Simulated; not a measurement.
# Mg64Si31I: results and run times by method

The system is a supercell of composition Mg64Si31I. A run at the HSE06 level (96 atoms, 1×1×1 shifted k mesh) finished in 2.0 min, on one NVIDIA GB200 GPU and 8 threads of an Arm Neoverse V2.

Cell: 96 atoms, edges of 12.649 Å, angles of 90°, 21.08 Å³ per atom. Single point with forces, populations and analysis of states, computed with an electronic-structure code. Settings: plane waves to 420 eV with PAW; a 1×1×1 shifted k mesh; spin-polarised; symmetry off. HSE06 took 2.0 min on one NVIDIA GB200 GPU and 8 threads of an Arm Neoverse V2. Result: largest force 0.058 eV/Å.

At one k point in this cell, the results of HSE06 may be off.

Starting cell: 96 atoms, edges of 12.649 Å, angles of 90°, 21.08 Å³ per atom. Its atoms' positions may differ from those above. Relaxation of the atoms, run with an electronic-structure code. Further output: populations. Settings: plane waves to 420 eV with PAW; a 1×1×1 shifted k mesh; spin-polarised; symmetry off. PBEsol took 8.2 s on one NVIDIA GB200 GPU and 8 threads of an Arm Neoverse V2. Result: no gap, net moment 0.97 μB.

The HSE06 run was launched with `dft run in.yaml --threads 8 --pin off --max-ram 118750MiB --runs-dir r --events-out ev --progress --plain --backend cuda --devices 0, --max-vram 170GiB`.

Each time is the wall time of a single run on a host shared with other jobs, which makes it rough. Other jobs may have used the GPU too. The program was a development build of December 2026, and later builds may differ in speed. With spin, its times can include a search for a lower state. The 1×1×1 mesh is coarse, and a denser one would cost more. The results hold for the settings shown, and need not be converged.
